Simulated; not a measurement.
# Th3N4 at 3 levels of theory: results, times and hardware

The system is a crystal of composition Th3N4. A run at the r²SCAN level (7 atoms, 8×8×8 k mesh) needed 15 s, on 4 threads of an Arm Neoverse V2.

Cell: 7 atoms, space group R-3m, edges of 9.430 Å, angles of 23.7°, 17.05 Å³ per atom. Single points with forces, stress and populations, computed with an electronic-structure code. Settings: an 8×8×8 k mesh; no spin polarisation. Each one ran with 4 threads of an Arm Neoverse V2.
- LDA (plane waves to 420 eV with PAW): 5.5 s; gap 1.43 eV, pressure −7.7 GPa, largest force 0.206 eV/Å
- PBEsol (plane waves to 420 eV with PAW): 5.6 s; gap 1.43 eV, pressure −4.9 GPa, largest force 0.116 eV/Å
- r²SCAN (plane waves to 500 eV with PAW; also fields on a grid): 15 s; gap 1.85 eV, pressure −0.6 GPa, largest force 0.051 eV/Å

No ratio to LDA is drawn for r²SCAN, since the runs differ in settings.

The r²SCAN run was launched with `dft run input.yaml --threads 4 --pin off --max-ram 6144MiB --backend cpu --events-out ev --progress --plain --runs-dir out`.

Times are wall-clock times, each measured once on a shared host, where other jobs can slow it. The program was a development build of December 2026, and later builds may differ in speed. Gaps are read on the k mesh, which can miss the band edges. The results hold for the settings shown, and need not be converged.
